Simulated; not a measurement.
# Timings for CH5GaSSe: PBEsol and PBE-QIDH

CH5GaSSe has 9 atoms, and is taken here as neutral and with spin multiplicity 3, which need not be its ground state. A run at the PBE-QIDH/def2-mTZVP level (128 basis functions) needed 21 s, on 4 threads of an Arm Neoverse V1. Every run below took under five minutes.

Neighbour distances include: Ga–S 2.61 Å, C–Se 1.92 Å, Ga–C 1.98 Å, C–S 1.85 Å. Single points with forces, run with an electronic-structure code. Settings: unrestricted. Each run used 4 threads of an Arm Neoverse V1.
- PBEsol-D4 (ANO-RCC-VTZP, 220 functions): 4.2 min; energy −4809.23470 hartree, dipole 1.02 D
- PBE-QIDH (def2-mTZVP, 128 functions; 24 frozen orbitals): 21 s; energy −4763.98559 hartree

No ratio is drawn from the two times, since the runs differ in settings.

The PBE-QIDH/def2-mTZVP run was launched with `dft run in.yaml --threads 4 --pin off --events-out ev --progress --plain --max-ram 10444MiB`.

Times are wall-clock times, each measured once on a shared host, where other jobs can slow it. The times of the program are those of a development build of December 2026. Unless noted, its times include a search for a lower state from other starts. The results hold for the settings shown, and need not be converged.
